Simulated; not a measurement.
How long does CCSD(T) take for C3H8MgO?

C3H8MgO (SMILES CC(C)[O][MgH]) has 13 atoms, and is taken here as neutral and with spin multiplicity 1. A run at the CCSD(T)/def2-TZVPP level (268 basis functions) finished in 4.0 min, on 4 threads of an Arm Neoverse V2.

Neighbour distances include: Mg–O 1.77 Å, C–O 1.38 Å, C–C 1.52 Å, Mg–H 1.69 Å. Single points, computed with an electronic-structure code. Each run used 4 threads of an Arm Neoverse V2.

Method     Basis                       Energy (hartree)  Correlation energy (hartree)  HOMO–LUMO gap (eV)  Dipole (D)  Wall time  Notes
BLYP-D4    def2-TZVPP (268 functions)  −394.47575        –                             4.33                –           2.0 s
revPBE-D4  def2-TZVPP (268 functions)  −394.45338        –                             4.41                –           2.0 s
B97M-V     def2-TZVPP (268 functions)  −394.47842        –                             4.75                –           9.0 s
r²SCAN-D4  def2-TZVPP (268 functions)  −394.39786        –                             5.12                0.22        4.1 s      also forces
HF         6-31G (65 functions)        −392.66523        –                             –                   0.23        1.1 s      also forces
HSE06-D4   def2-TZVPP (268 functions)  −394.18773        –                             5.77                –           2.8 s
LC-ωPBE    def2-TZVPP (268 functions)  −394.34750        –                             11.16               –           2.4 s
PBE0-D4    def2-TZVPP (268 functions)  −394.20513        –                             6.53                –           2.6 s
B2PLYP     def2-TZVPP (268 functions)  −394.30664        –                             –                   –           5.5 s      5 frozen orbitals
MP2        def2-QZVPP (531 functions)  −393.91849        −1.06652                      –                   –           21 s       5 frozen orbitals
RPA@PBE    def2-TZVPP (268 functions)  −394.36614        −1.58315                      –                   –           8.0 s      5 frozen orbitals
CCSD(T)    def2-TZVPP (268 functions)  −393.88522        −1.05218                      –                   –           4.0 min    5 frozen orbitals

On like hardware and at like settings, B2PLYP/def2-TZVPP took about 2.7 times as long as BLYP-D4/def2-TZVPP, RPA@PBE/def2-TZVPP about 3.9 times and CCSD(T)/def2-TZVPP about 120 times. No ratio to BLYP-D4/def2-TZVPP is drawn for r²SCAN-D4/def2-TZVPP or MP2/def2-QZVPP, since the runs differ in settings.

The CCSD(T)/def2-TZVPP run was launched with:
    dft run in.yaml --threads 4 --pin off --events-out ev --progress --plain --max-ram 10444MiB

Each time is the wall time of a single run on a host shared with other jobs, which makes it rough. The program was a development build of December 2026, and later builds may differ in speed. Unless noted, its times include a search for a lower state from other starts. Results belong to these settings; their convergence is not shown here.
